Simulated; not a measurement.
# C3H9LiSi: results and run times by method

C3H9LiSi (SMILES [Li][SiH2]CCC) has 14 atoms, and is taken here as neutral and with spin multiplicity 1. A run at the CCSD(T)/def2-SVP level (114 basis functions) needed 17 s, on 2 threads of an Intel Xeon at 2.5 GHz (Skylake/Cascade Lake).

Neighbour distances include: Si–C 1.93 Å, Li–Si 2.47 Å, C–C 1.53 Å, Si–H 1.52 Å. Single points, run with an electronic-structure code. Each one ran with 2 threads of an Intel Xeon at 2.5 GHz (Skylake/Cascade Lake).
- PBE0 (def2-TZVPD, 252 functions; also forces): 19 s; energy −416.49124 hartree, HOMO–LUMO gap 3.83 eV, dipole 6.87 D
- MP2 (def2-TZVPP, 280 functions; 8 frozen orbitals): 15 s; energy −415.96398 hartree, correlation energy −0.70452 hartree
- CCSD(T) (def2-SVP, 114 functions; 8 frozen orbitals): 17 s; energy −415.65813 hartree, correlation energy −0.63321 hartree

No ratio to PBE0/def2-TZVPD is drawn for MP2/def2-TZVPP or CCSD(T)/def2-SVP, since the runs differ in settings.

Another geometry was used too. Neighbour distances include: Si–C 1.93 Å, Li–Si 2.43 Å, C–C 1.52 Å, Si–H 1.49 Å. Single point, run with an electronic-structure code. Settings: def2-SVP (114 functions); no search from other starts. r²SCAN-D4 took 4.5 s on 2 threads of an Intel Xeon at 2.5 GHz (Skylake/Cascade Lake). Result: energy −416.42611 hartree.

The CCSD(T)/def2-SVP run was launched with `dft run input.yaml --threads 2 --pin off --max-ram 4350MiB --events-out events.jsonl --progress --plain --runs-dir runs`.

Each time is the wall time of a single run on a shared host, where other jobs can slow it. The times of the program are those of a development build of December 2026. Unless noted, its times include a search for a lower state from other starts. The results hold for the settings shown, and need not be converged.
